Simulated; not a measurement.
# CH5BOSi at 6 levels of theory: results, times and hardware

CH5BOSi has 9 atoms, and is taken here as neutral and with spin multiplicity 1. A run at the CCSD(T)/def2-TZVPP level (205 basis functions) needed 74 s, on 2 threads of an Arm Neoverse V2. Every run below took under five minutes.

Neighbour distances include: Si–C 1.76 Å, B–Si 1.92 Å, C–O 1.34 Å, Si–H 1.48 Å. Single points, computed with an electronic-structure code. Settings: def2-TZVPP (205 functions). Each one ran with 2 threads of an Arm Neoverse V2.
- PBE-D4: 2.1 s; energy −430.33819 hartree
- r²SCAN-D4: 4.8 s; energy −430.55120 hartree
- B3LYP-D4: 3.0 s; energy −430.69709 hartree
- PBE0-D4: 3.0 s; energy −430.36930 hartree, HOMO–LUMO gap 3.71 eV
- ωB97M-V: 9.5 s; energy −430.56602 hartree
- CCSD(T) (8 frozen orbitals): 74 s; energy −429.91758 hartree, correlation energy −0.69559 hartree

With matching settings and hardware, r²SCAN-D4 took about 2.2 times as long as PBE-D4, ωB97M-V about 4.4 times and CCSD(T) about 34 times.

The CCSD(T) run was launched with `dft run in.yaml --threads 2 --pin off --events-out ev --progress --plain --max-ram 4352MiB`.

Each time is the wall time of a single run on a shared host, where other jobs can slow it. The program was a development build of December 2026, and later builds may differ in speed. Unless noted, its times include a search for a lower state from other starts. Results belong to these settings; their convergence is not shown here.
